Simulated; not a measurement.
# How long does r²SCAN take for LiGa?

The system is a periodic cell of composition LiGa. A run at the r²SCAN level (4 atoms, 12×12×12 k mesh) needed 40 s, on 1 thread of an Arm Neoverse V1. Every run below took under five minutes.

Cell: 4 atoms, edges of 4.423 Å, angles of 120°, 120° and 90.1°, 15.31 Å³ per atom. Single points with forces and stress, computed with an electronic-structure code. Settings: a 12×12×12 k mesh; no spin polarisation. Hardware for each run: 1 thread of an Arm Neoverse V1.
- PBE (plane waves to 420 eV with PAW; also bands on a path, DOS, Bader charges, populations and fields on a grid): 66 s; no gap, pressure 0.0 GPa
- r²SCAN (plane waves to 500 eV with PAW): 40 s; no gap, pressure −1.9 GPa

No ratio is drawn from the two times, since the runs differ in settings.

The r²SCAN run was launched with `dft run input.yaml --threads 1 --pin off --max-ram 2560MiB --backend cpu --events-out ev --progress --plain --runs-dir out`.

Each time is the wall time of a single run on a shared host, where other jobs can slow it. The program was a development build of December 2026, and later builds may differ in speed. The results hold for the settings shown, and need not be converged.
